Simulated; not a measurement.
# How long does PBE0 take for Cr3?

Cr3 has 3 atoms, and is taken here with a charge of +1 and with spin multiplicity 8, which need not be its ground state. A run at the PBE0-D4/def2-TZVP level (135 basis functions) needed 24 s, on 4 threads of an Arm Neoverse V1. Every run below took under a minute.

Neighbour distances: Cr–Cr 2.56 to 3.13 Å. Single points, computed with an electronic-structure code. Settings: def2-TZVP (135 functions); unrestricted; no search from other starts. Hardware for each run: 4 threads of an Arm Neoverse V1.

| Method | Energy (hartree) | Wall time | Notes |
| --- | --- | --- | --- |
| PBE-D4 | −3132.42417 | 11 s | started from an earlier run |
| r²SCAN-D4 | −3133.04813 | 28 s | started from an earlier run |
| PBE0-D4 | −3132.47708 | 24 s |  |

No ratio to PBE-D4 is drawn for r²SCAN-D4 or PBE0-D4, because of different settings or a start from an earlier run. ⟨S²⟩ of the unrestricted determinant reaches 19.71, against 15.75 for a pure spin state.

The PBE0-D4 run was launched with `dft run in.yaml --threads 4 --pin off --events-out ev --progress --plain --max-ram 3916MiB`.

Each time is the wall time of a single run on a host shared with other jobs, which makes it rough. The times of the program are those of a development build of December 2026. Results belong to these settings; their convergence is not shown here.
